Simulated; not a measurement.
# What PBEsol and HSE06 cost for Si214P

The system is a supercell of composition Si214P. A run at the HSE06 level (215 atoms, 1×1×1 shifted k mesh) took 12 min, on one NVIDIA GB300 GPU and 8 threads of an Arm Neoverse V2.

Cell: 215 atoms, edges of 16.298 Å, angles of 90°, 20.14 Å³ per atom. Single point with forces, populations and analysis of states, run with an electronic-structure code. Settings: plane waves to 420 eV with PAW; a 1×1×1 shifted k mesh; spin-polarised; symmetry off. HSE06 took 12 min on one NVIDIA GB300 GPU and 8 threads of an Arm Neoverse V2. Result: largest force 0.312 eV/Å.

At one k point in this cell, the results of HSE06 may be off.

Starting cell: 215 atoms, edges of 16.298 Å, angles of 90°, 20.14 Å³ per atom. Its atoms' positions may differ from those above. Relaxation of the atoms, run with an electronic-structure code. Further output: populations. Settings: plane waves to 420 eV with PAW; a 1×1×1 shifted k mesh; spin-polarised; symmetry off. PBEsol took 73 s on one NVIDIA GB300 GPU and 8 threads of an Arm Neoverse V2. Result: gap 0.16 eV, net moment 1.00 μB.

The HSE06 run was launched with `dft run in.yaml --threads 8 --pin off --max-ram 118750MiB --runs-dir r --events-out ev --progress --plain --backend cuda --devices 0,`.

Times are wall-clock times, each measured once on a host shared with other jobs, which makes it rough. Other jobs may have used the GPU too. The program was a development build of December 2026, and later builds may differ in speed. With spin, its times can include a search for a lower state. Gaps lie between the cell's highest filled and lowest empty level on the k mesh. Some runs may not have reached the lowest state. Results belong to these settings; their convergence is not shown here.
